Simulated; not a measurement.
Timings for Mg8Al16SeO31: PBEsol and HSE06

The system is a supercell of composition Mg8Al16SeO31 with a charge of −1 per cell. A run at the HSE06 level (56 atoms, 1×1×1 shifted k mesh) needed 39 s, on one NVIDIA H100 GPU and 2 threads of an AMD EPYC 7R13 (Zen 3). Every run below took under a minute.

Cell: 56 atoms, edges of 8.106 Å, angles of 90°, 9.51 Å³ per atom. Single point with forces, populations and analysis of states, computed with an electronic-structure code. Settings: plane waves to 420 eV with PAW; a 1×1×1 shifted k mesh; spin-polarised; symmetry off. HSE06 took 39 s on one NVIDIA H100 GPU and 2 threads of an AMD EPYC 7R13 (Zen 3). Result: gap 0.48 eV, largest force 0.206 eV/Å, net moment 1.00 μB.

At one k point in this cell, the results of HSE06 may be off.

Starting cell: 56 atoms, edges of 8.106 Å, angles of 90°, 9.51 Å³ per atom. Its atoms' positions may differ from those above. Relaxation of the atoms, computed with an electronic-structure code. Further output: populations. Settings: plane waves to 420 eV with PAW; a 1×1×1 shifted k mesh; spin-polarised; symmetry off. PBEsol took 35 s on one NVIDIA H100 GPU and 2 threads of an AMD EPYC 7R13 (Zen 3). Result: gap 0.10 eV, net moment 0.99 μB.

The HSE06 run was launched with:
    dft run in.yaml --threads 2 --pin off --max-ram 19000MiB --runs-dir r --events-out ev --progress --plain --backend cuda --devices 0, --max-vram 18GiB

Times are wall-clock times, each measured once on a shared host, where other jobs can slow it. Other jobs may have used the GPU too. The program was a development build of December 2026, and later builds may differ in speed. With spin, its times can include a search for a lower state. Gaps lie between the cell's highest filled and lowest empty level on the k mesh. The 1×1×1 mesh is coarse, and a denser one would cost more. The results hold for the settings shown, and need not be converged.
